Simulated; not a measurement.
# SiSbH4F: results and run times by method

SiSbH4F (SMILES [F][SbH][SiH3]) has 7 atoms, and is taken here as neutral and with spin multiplicity 3, which need not be its ground state. A run at the CCSD(T)/def2-TZVP level (142 basis functions) finished in 40 s, on 2 threads of an AMD EPYC 9R45 (Zen 5). Every run below took under a minute.

Neighbour distances: Si–Sb 2.78 Å, Sb–F 1.99 Å, Sb–H 1.75 Å, Si–H 1.49 to 1.50 Å. Single point, computed with an electronic-structure code. Settings: def2-TZVP (142 functions); unrestricted; core potential. CCSD(T) (10 frozen orbitals) took 40 s on 2 threads of an AMD EPYC 9R45 (Zen 5). Result: energy −630.70223 hartree, correlation energy −0.74693 hartree.

Another geometry was used too. Neighbour distances: Si–Sb 2.59 Å, Sb–F 1.93 Å, Sb–H 1.72 Å, Si–H 1.48 to 1.49 Å. Single point with forces, run with an electronic-structure code. Settings: def2-TZVPD (175 functions); unrestricted; core potential. RPBE took 4.9 s on 4 threads of an Arm Neoverse V2. Result: energy −631.96538 hartree, dipole 2.23 D.

The CCSD(T)/def2-TZVP run was launched with `dft run input.yaml --threads 2 --pin off --max-ram 5220MiB --events-out events.jsonl --progress --plain --runs-dir runs`.

Times are wall-clock times, each measured once on a host shared with other jobs, which makes it rough. The program was a development build of December 2026, and later builds may differ in speed. Unless noted, its times include a search for a lower state from other starts. Results belong to these settings; their convergence is not shown here.
